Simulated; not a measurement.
The cost of calculations on NSO2F

NSO2F (SMILES O=NF.O=S) has 5 atoms, and is taken here as neutral and with spin multiplicity 1. A run at the r²SCAN-D4/def2-SVP level (74 basis functions) took 2.1 s, on 2 threads of an Arm Neoverse V1. Every run below took under ten seconds.

Neighbour distances: S–O 1.46 Å, N–F 1.53 Å, N–O 1.14 Å. No bond of normal length joins NOF and SO, which come within 2.28 Å. Single points, computed with an electronic-structure code. Each run used 2 threads of an Arm Neoverse V1.

Method     Basis                    Energy (hartree)  Wall time  Notes
r²SCAN-D4  def2-SVP (74 functions)  −702.47991        2.1 s      no search from other starts
HF         STO-3G (29 functions)    −692.37827        0.26 s

No cost ratio is given, since the runs differ in settings.

The r²SCAN-D4/def2-SVP run was launched with:
    dft run input.yaml --threads 2 --pin off --max-ram 4350MiB --events-out events.jsonl --progress --plain --runs-dir runs

Each time is the wall time of a single run on a shared host, where other jobs can slow it. The program was a development build of December 2026, and later builds may differ in speed. Unless noted, its times include a search for a lower state from other starts. Results belong to these settings; their convergence is not shown here.
